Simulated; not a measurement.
# C6O6V at 7 levels of theory: results, times and hardware

C6O6V has 13 atoms, and is taken here as neutral and with spin multiplicity 4, which need not be its ground state. A run at the MP2/def2-SVP level (199 basis functions) needed 10 s, on 4 threads of an Intel Xeon Platinum 8375C (Ice Lake), building on an earlier run.

Neighbour distances: V–C 1.99 to 2.02 Å, C–O 1.15 to 1.16 Å. No bond of normal length joins C5O5V and CO, which come within 2.97 Å. Single points, computed with an electronic-structure code. Settings: unrestricted; no search from other starts; started from an earlier run. Hardware for each run: 4 threads of an Intel Xeon Platinum 8375C (Ice Lake).

| Method | Basis | Energy (hartree) | Correlation energy (hartree) | Wall time | Notes |
| --- | --- | --- | --- | --- | --- |
| LDA | def2-TZVP (417 functions) | −1616.91806 | – | 7.5 s |  |
| PBE-D4 | def2-TZVP (417 functions) | −1623.38409 | – | 12 s |  |
| B97M-V | def2-TZVP (417 functions) | −1623.93970 | – | 31 s |  |
| r²SCAN-D4 | def2-TZVP (417 functions) | −1623.94090 | – | 20 s |  |
| HF | STO-3G (78 functions) | −1600.47067 | – | 2.3 s |  |
| PBE0-D4 | def2-TZVP (417 functions) | −1623.32193 | – | 41 s |  |
| MP2 | def2-SVP (199 functions) | −1620.73888 | −2.16724 | 10 s | 17 frozen orbitals |

No ratio to PBE-D4/def2-TZVP is drawn for the higher levels, because of different settings or a start from an earlier run. ⟨S²⟩ of the unrestricted determinant reaches 4.70, against 3.75 for a pure spin state.

The MP2/def2-SVP run was launched with `dft run in.yaml --threads 4 --pin off --events-out ev --progress --plain --max-ram 9574MiB`.

Times are wall-clock times, each measured once on a host shared with other jobs, which makes it rough. The program was a development build of December 2026, and later builds may differ in speed. The results hold for the settings shown, and need not be converged.
